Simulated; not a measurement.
# What PBE0 and CCSD(T) cost for BHBr2

BHBr2 (SMILES BrBBr) has 4 atoms, and is taken here as neutral and with spin multiplicity 3, which need not be its ground state. A run at the CCSD(T)/def2-TZVP level (133 basis functions) needed 2.1 min, on 2 threads of an Arm Neoverse V2. Every run below took under five minutes.

Neighbour distances: B–Br 1.95 Å, B–H 1.29 Å. Single point, run with an electronic-structure code. Settings: def2-TZVP (133 functions); unrestricted. CCSD(T) (19 frozen orbitals) took 2.1 min on 2 threads of an Arm Neoverse V2. Result: energy −5170.70122 hartree, correlation energy −0.68511 hartree.

Another geometry was used too. Neighbour distances: B–Br 1.89 Å, B–H 1.20 Å. Single point, run with an electronic-structure code. Settings: def2-TZVPD (160 functions); unrestricted. PBE0 took 29 s on 2 threads of an Arm Neoverse V2. Result: energy −5173.02892 hartree.

The CCSD(T)/def2-TZVP run was launched with `dft run input.yaml --threads 2 --pin off --max-ram 5220MiB --events-out events.jsonl --progress --plain --runs-dir runs`.

Each time is the wall time of a single run on a shared host, where other jobs can slow it. The times of the program are those of a development build of December 2026. Unless noted, its times include a search for a lower state from other starts. Results belong to these settings; their convergence is not shown here.
